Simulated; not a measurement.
# The cost of calculations on C2HAlSi

C2HAlSi (SMILES [CH][C]1[Al][Si]1) has 5 atoms, and is taken here as neutral and with spin multiplicity 3, which need not be its ground state. A run at the CCSD(T)/def2-TZVPP level (160 basis functions) needed 1.8 min, on 1 thread of an Intel Xeon at 2.5 GHz (Skylake/Cascade Lake). Every run below took under five minutes.

Neighbour distances include: Al–Si 2.35 Å, Si–C 1.97 Å, Al–C 2.24 Å, C–C 1.22 Å. Single points, run with an electronic-structure code. Settings: unrestricted. Each run used 1 thread of an Intel Xeon at 2.5 GHz (Skylake/Cascade Lake).
- r²SCAN-D4 (def2-SVP, 69 functions; no search from other starts): 6.6 s; energy −608.26456 hartree
- HF (STO-3G, 29 functions): 2.3 s; energy −599.81116 hartree

No ratio is drawn from the two times, since the runs differ in settings. ⟨S²⟩ of the unrestricted determinant reaches 2.37, against 2.00 for a pure spin state. A busy host probably lengthened the run of HF/STO-3G.

Another geometry was used too. Neighbour distances include: Al–Si 2.52 Å, Si–C 1.87 Å, Al–C 2.31 Å, C–C 1.24 Å. Single point, computed with an electronic-structure code. Settings: def2-TZVPP (160 functions); unrestricted. CCSD(T) (12 frozen orbitals) took 1.8 min on 1 thread of an Intel Xeon at 2.5 GHz (Skylake/Cascade Lake). Result: energy −607.58259 hartree, correlation energy −0.48967 hartree.

⟨S²⟩ of the unrestricted determinant reaches 2.31, against 2.00 for a pure spin state. The T1 diagnostic reaches 0.046, so coupled cluster is less dependable here than usual.

The CCSD(T)/def2-TZVPP run was launched with `dft run input.yaml --threads 1 --pin off --max-ram 2610MiB --events-out events.jsonl --progress --plain --runs-dir runs`.

Each time is the wall time of a single run on a host shared with other jobs, which makes it rough. The times of the program are those of a development build of December 2026. Unless noted, its times include a search for a lower state from other starts. Results belong to these settings; their convergence is not shown here.
